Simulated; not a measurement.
# Timings for BSiTeF: HF and r²SCAN

BSiTeF (SMILES F[Si]B=[Te]) has 4 atoms, and is taken here as neutral and with spin multiplicity 3, which need not be its ground state. A run at the r²SCAN-D4/def2-SVP level (72 basis functions) needed 7.2 s, on 1 thread of an Intel Xeon at 2.5 GHz (Skylake/Cascade Lake).

Neighbour distances: B–Te 1.96 Å, Si–F 1.65 Å, B–Si 1.82 Å. Single points, computed with an electronic-structure code. Settings: unrestricted. Each run used 1 thread of an Intel Xeon at 2.5 GHz (Skylake/Cascade Lake).

| Method | Basis | Energy (hartree) | Wall time | Notes |
| --- | --- | --- | --- | --- |
| r²SCAN-D4 | def2-SVP (72 functions) | −681.99431 | 7.2 s | no search from other starts; core potential |
| HF | STO-3G (46 functions) | −6955.06081 | 9.0 s |  |

No ratio is drawn from the two times, since the runs differ in settings.

The r²SCAN-D4/def2-SVP run was launched with `dft run input.yaml --threads 1 --pin off --max-ram 2610MiB --events-out events.jsonl --progress --plain --runs-dir runs`.

Times are wall-clock times, each measured once on a shared host, where other jobs can slow it. The times of the program are those of a development build of December 2026. Unless noted, its times include a search for a lower state from other starts. Results belong to these settings; their convergence is not shown here.
